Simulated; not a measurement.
# The cost of calculations on CH2SSi

CH2SSi has 5 atoms, and is taken here as neutral and with spin multiplicity 1. A run at the CCSD(T)/def2-TZVPP level (143 basis functions) took 23 s, on 2 threads of an Intel Xeon at 2.5 GHz. Every run below took under a minute.

Neighbour distances: Si–S 2.11 Å, Si–C 1.65 Å, S–H 1.34 Å, C–H 1.08 Å. Single points, run with an electronic-structure code. Settings: def2-TZVPP (143 functions). Each one ran with 2 threads of an Intel Xeon at 2.5 GHz.
- PBE-D4: 2.2 s; energy −726.55026 hartree
- r²SCAN-D4: 4.2 s; energy −726.83426 hartree
- B3LYP-D4: 3.4 s; energy −726.95666 hartree
- PBE0-D4: 3.0 s; energy −726.60035 hartree, HOMO–LUMO gap 3.17 eV
- ωB97M-V: 8.1 s; energy −726.84772 hartree
- CCSD(T) (11 frozen orbitals): 23 s; energy −725.90987 hartree, correlation energy −0.51025 hartree

At the same numerical settings on the same kind of machine, r²SCAN-D4 took about 1.9 times as long as PBE-D4, ωB97M-V about 3.7 times and CCSD(T) about 10 times. The T1 diagnostic reaches 0.048, so coupled cluster is less dependable here than usual.

The CCSD(T) run was launched with `dft run in.yaml --threads 2 --pin off --events-out ev --progress --plain --max-ram 4352MiB`.

Times are wall-clock times, each measured once on a host shared with other jobs, which makes it rough. The program was a development build of December 2026, and later builds may differ in speed. Unless noted, its times include a search for a lower state from other starts. The results hold for the settings shown, and need not be converged.
